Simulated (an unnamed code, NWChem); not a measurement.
# The cost of calculations on C3H3FO

C3H3FO (SMILES C=C1OC1F) has 8 atoms, and is taken here as neutral and with spin multiplicity 1. A run at the B3LYP/6-31G* level (81 basis functions) took 24 s in NWChem, on 1 thread of an Intel Xeon 6975P-C (Granite Rapids).

Neighbour distances: C–F 1.35 Å, C–O 1.36 to 1.40 Å, C–C 1.30 to 1.43 Å, C–H 1.07 to 1.08 Å. Single points with forces, computed with NWChem 7.3.0. Each run used 1 thread of an Intel Xeon 6975P-C (Granite Rapids).
- HF (3-21G, 51 functions): 2.0 s; energy −287.93843 hartree, HOMO–LUMO gap 15.07 eV, dipole 2.58 D
- B3LYP (6-31G*, 81 functions; Cartesian functions): 24 s; energy −291.09697 hartree, HOMO–LUMO gap 7.47 eV, dipole 1.63 D

No cost ratio is given, since the runs differ in settings.

Another geometry was used too. Neighbour distances: C–F 1.35 Å, C–O 1.36 to 1.40 Å, C–C 1.30 to 1.43 Å, C–H 1.07 to 1.09 Å. Single point, run with the unnamed code. Settings: def2-SVP (85 functions); no search from other starts. r²SCAN-D4 result: energy −290.73572 hartree.

The B3LYP/6-31G* run was launched with `nwchem mol.nw > mol.out`.

Each time is the wall time of a single run on a host shared with other jobs, which makes it rough. The results hold for the settings shown, and need not be converged.
